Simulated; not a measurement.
# The cost of calculations on Zn4S4

Zn4S4 has 8 atoms, and is taken here with a charge of −1 and with spin multiplicity 2. A run at the PBE0-D4/def2-SVP level (196 basis functions) finished in 16 s, on 4 threads of an Arm Neoverse V2.

Neighbour distances: Zn–Zn 3.02 Å, Zn–S 2.17 Å. Single points, run with an electronic-structure code. Settings: def2-SVP (196 functions); unrestricted; no search from other starts. Each one ran with 4 threads of an Arm Neoverse V2.

| Method | Energy (hartree) | Wall time | Notes |
| --- | --- | --- | --- |
| PBE-D4 | −8707.39977 | 7.0 s | started from an earlier run |
| PBE0-D4 | −8707.64294 | 16 s |  |
| r²SCAN0-D4 | −8708.88266 | 30 s | started from an earlier run |

No ratio to PBE-D4 is drawn for PBE0-D4 or r²SCAN0-D4, because of different settings or a start from an earlier run. The highest filled level lies above zero in at least one run, where the extra charge is then held only by the finite basis.

The PBE0-D4 run was launched with `dft run in.yaml --threads 4 --pin off --events-out ev --progress --plain --max-ram 4787MiB`.

Each time is the wall time of a single run on a shared host, where other jobs can slow it. The times of the program are those of a development build of December 2026. Results belong to these settings; their convergence is not shown here.
